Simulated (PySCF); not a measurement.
# Timings for C4H3BrF4O: WP04 and B3LYP

C4H3BrF4O (SMILES FC(F)C=C(Br)OC(F)F) has 13 atoms, and is taken here as neutral and with spin multiplicity 1. A run at the B3LYP/def2-SVP level (173 basis functions) took 11 s in PySCF, on 1 thread of an Arm Neoverse V1.

Neighbour distances include: C–Br 1.88 Å, C–F 1.35 Å, C–O 1.35 to 1.37 Å, C–C 1.32 to 1.50 Å. NMR calculation, computed with PySCF 2.14.0 (with in-house routines). Settings: pcSseg-1 (209 functions); density fitting. WP04 took 32 s on 1 thread of an Arm Neoverse V1. Result: mean C shielding 43.1 ppm, mean H shielding 25.51 ppm, HOMO–LUMO gap 6.07 eV.

The geometry is the same as above. Single point, computed with PySCF 2.14.0 (with in-house routines). Settings: def2-SVP (173 functions); density fitting. B3LYP took 11 s on 1 thread of an Arm Neoverse V1. Result: energy −3202.17766 hartree, HOMO–LUMO gap 6.72 eV, dipole 2.58 D.

Times are wall-clock times, each measured once on a shared host, where other jobs can slow it. The results hold for the settings shown, and need not be converged.
